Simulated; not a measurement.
# Cs4PbBr6: results and run times by method

The system is a periodic cell of composition Cs4PbBr6. A run at the PBE0 level (22 atoms, 2×2×2 k mesh) needed 2.0 min, on 6 threads of an AMD EPYC 9R45 (Zen 5).

Starting cell: 22 atoms, space group R-3c, edges of 9.799 Å, angles of 88.9°, 42.74 Å³ per atom. Relaxations of cell and atoms, computed with an electronic-structure code. Settings: no spin polarisation.

| Method | Basis | k mesh | Relaxed volume (Å³/atom) | Gap (eV) | Wall time | Hardware | Notes |
| --- | --- | --- | --- | --- | --- | --- | --- |
| PBEsol | PAW (an earlier set), 420 eV | 3×3×3 | 41.52 | 3.77 | 24 s | 8 threads, Intel Xeon 6975P-C (Granite Rapids) | also populations, fields on a grid and field gradients |
| r²SCAN | PAW (an earlier set), 500 eV | 4×4×4 | 43.77 | 4.30 | 54 s | 6 threads, AMD EPYC 9R45 (Zen 5) |  |

No cost ratio is given, since the runs differ in hardware and settings.

Another cell: 22 atoms, space group R-3c, edges of 9.876 Å, angles of 88.9°, 43.77 Å³ per atom. Single point with forces, stress, DOS, Bader charges, populations and fields on a grid, computed with an electronic-structure code. Settings: plane waves to 420 eV with PAW (an earlier set); a 2×2×2 k mesh; no spin polarisation. PBE0 took 2.0 min on 6 threads of an AMD EPYC 9R45 (Zen 5). Result: gap 5.46 eV, pressure 0.2 GPa, largest force 0.031 eV/Å.

The PBE0 run was launched with `dft run input.yaml --threads 6 --pin off --max-ram 14336MiB --backend cpu --events-out ev --progress --plain --runs-dir out`.

Each time is the wall time of a single run on a shared host, where other jobs can slow it. The times of the program are those of a development build of December 2026. Gaps are read on the k mesh, which can miss the band edges. The results hold for the settings shown, and need not be converged.
